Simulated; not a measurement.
# What PBE and r²SCAN cost for Sr4SeO3

The system is a crystal of composition Sr4SeO3. A run at the r²SCAN level (8 atoms, 6×6×6 k mesh) finished in 19 s, on 2 threads of an Arm Neoverse V2. Every run below took under a minute.

Cell: 8 atoms, space group I4/mmm, edges of 6.665 Å, angles of 130.3°, 130.3° and 73°, 21.05 Å³ per atom. Single points with forces and stress, computed with an electronic-structure code. Settings: a 6×6×6 k mesh; no spin polarisation. Each one ran with 2 threads of an Arm Neoverse V2.

| Method | Basis | Gap (eV) | Pressure (GPa) | Largest force (eV/Å) | Wall time | Notes |
| --- | --- | --- | --- | --- | --- | --- |
| PBE | PAW, 420 eV | 2.43 | 1.2 | 0.025 | 9.6 s | also bands on a path |
| r²SCAN | PAW, 500 eV | 2.86 | 0.0 | 0.000 | 19 s |  |

No ratio is drawn from the two times, since the runs differ in settings.

The r²SCAN run was launched with `dft run input.yaml --threads 2 --pin off --max-ram 3686MiB --backend cpu --events-out ev --progress --plain --runs-dir out`.

Times are wall-clock times, each measured once on a shared host, where other jobs can slow it. The times of the program are those of a development build of December 2026. Gaps are read on the k mesh, which can miss the band edges. Results belong to these settings; their convergence is not shown here.
